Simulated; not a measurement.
# How long does CCSD(T) take for C4H5NO2S2?

C4H5NO2S2 (SMILES CS(=O)Oc1ccsn1) has 14 atoms, and is taken here as neutral and with spin multiplicity 1. A run at the CCSD(T)/def2-SVP level (159 basis functions) took 74 s, on 4 threads of an Arm Neoverse V1. Every run below took under five minutes.

Neighbour distances include: S–O 1.49 to 1.82 Å, N–S 1.68 Å, C–S 1.73 to 1.83 Å, C–O 1.35 Å. Single points, computed with an electronic-structure code. Each run used 4 threads of an Arm Neoverse V1.

| Method | Basis | Energy (hartree) | Correlation energy (hartree) | Wall time | Notes |
| --- | --- | --- | --- | --- | --- |
| MP2 | def2-TZVPP (371 functions) | −1155.38305 | −1.68185 | 18 s | 17 frozen orbitals |
| CCSD(T) | def2-SVP (159 functions) | −1154.40613 | −1.44271 | 74 s | 17 frozen orbitals |

No cost ratio is given, since the runs differ in settings.

Another geometry was used too. Neighbour distances include: S–O 1.44 to 1.72 Å, N–S 1.64 Å, C–S 1.71 to 1.84 Å, C–O 1.33 Å. Single point, run with an electronic-structure code. Settings: def2-SVP (159 functions); no search from other starts. r²SCAN-D4 took 2.9 s on 4 threads of an Arm Neoverse V1. Result: energy −1156.18481 hartree.

The CCSD(T)/def2-SVP run was launched with `dft run input.yaml --threads 4 --pin off --max-ram 7830MiB --events-out events.jsonl --progress --plain --runs-dir runs`.

Each time is the wall time of a single run on a shared host, where other jobs can slow it. The program was a development build of December 2026, and later builds may differ in speed. Unless noted, its times include a search for a lower state from other starts. Results belong to these settings; their convergence is not shown here.
